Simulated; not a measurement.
# What PBE and CCSD(T) cost for C4H3Si

C4H3Si has 8 atoms, and is taken here as neutral and with spin multiplicity 2. A run at the CCSD(T)/def2-SVP level (89 basis functions) finished in 9.0 s, on 1 thread of an AMD EPYC 9R45 (Zen 5).

Neighbour distances: Si–C 1.81 Å, C–C 1.22 Å, Si–H 1.49 Å, C–H 1.08 Å. Single points, run with an electronic-structure code. Settings: def2-SVP (89 functions); unrestricted. Each run used 1 thread of an AMD EPYC 9R45 (Zen 5).

| Method | Energy (hartree) | Correlation energy (hartree) | Wall time | Notes |
| --- | --- | --- | --- | --- |
| PBE | −442.99014 | – | 1.1 s |  |
| HF | −441.79599 | – | 1.2 s |  |
| B3LYP | −443.36425 | – | 1.5 s |  |
| MP2 | −442.34663 | −0.55065 | 1.3 s | 9 frozen orbitals |
| CCSD(T) | −442.42580 | −0.62982 | 9.0 s | 9 frozen orbitals |

No ratio to PBE is drawn for B3LYP, MP2 or CCSD(T), because of different settings or searches for a lower state. ⟨S²⟩ of the unrestricted determinant reaches 1.01, against 0.75 for a pure spin state. MP2 gives 87 % of the correlation energy of CCSD(T).

The CCSD(T) run was launched with `dft run job.yaml --threads 1 --pin off --max-ram 3480MiB --events-out events.jsonl --progress --plain --runs-dir runs`.

Each time is the wall time of a single run on a host shared with other jobs, which makes it rough. The times of the program are those of a development build of December 2026. Unless noted, its times include a search for a lower state from other starts. Results belong to these settings; their convergence is not shown here.
